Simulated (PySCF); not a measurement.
# C9H4ClNS: results and run times by method

C9H4ClNS (SMILES C=C=C=C(C#N)c1sccc1Cl) has 16 atoms, and is taken here as neutral and with spin multiplicity 1. An NMR calculation at the PBE0/pcSseg-1 level (238 basis functions) took 43 s in PySCF, on 1 thread of an AMD EPYC 7B13 (Zen 3).

Neighbour distances include: C–Cl 1.72 Å, C–S 1.72 to 1.74 Å, C–N 1.15 Å, C–C 1.25 to 1.44 Å. NMR calculation with field gradients, run with PySCF 2.14.0 (with in-house routines). Settings: pcSseg-1 (238 functions); density fitting; continuum solvent, tetrahydrofuran. PBE0 took 43 s on 1 thread of an AMD EPYC 7B13 (Zen 3). Result: mean C shielding 48.5 ppm, mean H shielding 24.71 ppm, HOMO–LUMO gap 3.68 eV.

Another geometry was used too. Neighbour distances include: C–Cl 1.71 Å, C–S 1.71 to 1.74 Å, C–N 1.15 Å, C–C 1.25 to 1.44 Å. Single point, computed with PySCF 2.14.0 (with in-house routines). Settings: cc-pVDZ (196 functions); density fitting; continuum solvent, benzene. TPSS took 25 s on 1 thread of an AMD EPYC 7B13 (Zen 3). Result: energy −1258.54713 hartree, HOMO–LUMO gap 2.29 eV, dipole 4.22 D.

Each time is the wall time of a single run on a shared host, where other jobs can slow it. The results hold for the settings shown, and need not be converged.
